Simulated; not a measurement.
# Timings for MoSiH4O4F6: PBE, CCSD(T) and more

MoSiH4O4F6 has 16 atoms, and is taken here as neutral and with spin multiplicity 1. A run at the CCSD(T)/def2-TZVP level (395 basis functions) finished in 46 s, on one NVIDIA H100 GPU and 4 threads of an AMD EPYC 7R13 (Zen 3). Every run below took under a minute.

Neighbour distances include: Mo–F 1.82 to 2.16 Å, Mo–O 1.98 Å, Si–O 1.63 to 1.72 Å, Mo–H 2.24 Å. The geometry comes from a search for a transition state. Single points, run with an electronic-structure code. Settings: core potential. Each one ran with one NVIDIA H100 GPU and 4 threads of an AMD EPYC 7R13 (Zen 3).

| Method | Basis | Energy (hartree) | Dipole (D) | Wall time | Notes |
| --- | --- | --- | --- | --- | --- |
| LDA | def2-TZVPP | −1253.78842 | 2.54 | 5.2 s | also forces |
| PBE-D4 | def2-TZVPP | −1259.97153 | 2.49 | 5.6 s | also forces |
| B97M-V | def2-TZVPP | −1260.56085 | 2.51 | 5.5 s | also forces |
| r²SCAN-D4 | def2-TZVPP | −1260.59098 | 2.51 | 6.7 s | also forces |
| B3LYP-D4 | def2-TZVPP | −1260.97840 | 2.50 | 5.5 s | also forces |
| PBE0-D4 | def2-TZVPP | −1259.89487 | 2.49 | 7.4 s | also forces |
| ωB97M-V | def2-TZVPP | −1260.57137 | 2.38 | 7.2 s | also forces |
| B2PLYP | def2-TZVPP | −1260.19700 | – | 5.7 s |  |
| MP2 | def2-TZVPP | −1258.76464 | – | 5.1 s |  |
| CCSD(T) | def2-TZVP (395 functions) | −1258.72716 | – | 46 s |  |

No ratio to PBE-D4/def2-TZVPP is drawn for the higher levels, because of different settings or a GPU on a shared host.

Times are wall-clock times, each measured once on a host shared with other jobs, which makes it rough. Other jobs may have used the GPU too. The program was a development build of December 2026, and later builds may differ in speed. Unless noted, its times include a search for a lower state from other starts. Results belong to these settings; their convergence is not shown here.
